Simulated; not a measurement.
What PBE and CCSD(T) cost for CH2BClSi

CH2BClSi has 6 atoms, and is taken here as neutral and with spin multiplicity 1. A run at the CCSD(T)/def2-TZVPP level (174 basis functions) finished in 25 s, on 2 threads of an Arm Neoverse V2. Every run below took under a minute.

Neighbour distances include: Si–Cl 2.46 Å, B–Cl 1.90 Å, Si–C 1.75 Å, B–C 1.46 Å. Single points, run with an electronic-structure code. Settings: def2-TZVPP (174 functions). Each one ran with 2 threads of an Arm Neoverse V2.

Method     Energy (hartree)  Correlation energy (hartree)  HOMO–LUMO gap (eV)  Wall time  Notes
PBE-D4     −813.45042        –                             –                   1.6 s
r²SCAN-D4  −813.77244        –                             –                   3.6 s
B3LYP-D4   −813.92094        –                             –                   2.4 s
PBE0-D4    −813.51938        –                             5.01                2.9 s
ωB97M-V    −813.80780        –                             –                   7.5 s
CCSD(T)    −812.77772        −0.61422                      –                   25 s       12 frozen orbitals

With matching settings and hardware, r²SCAN-D4 took about 2.2 times as long as PBE-D4, ωB97M-V about 4.6 times and CCSD(T) about 15 times.

The CCSD(T) run was launched with:
    dft run in.yaml --threads 2 --pin off --events-out ev --progress --plain --max-ram 4352MiB

Each time is the wall time of a single run on a host shared with other jobs, which makes it rough. The times of the program are those of a development build of December 2026. Unless noted, its times include a search for a lower state from other starts. Results belong to these settings; their convergence is not shown here.
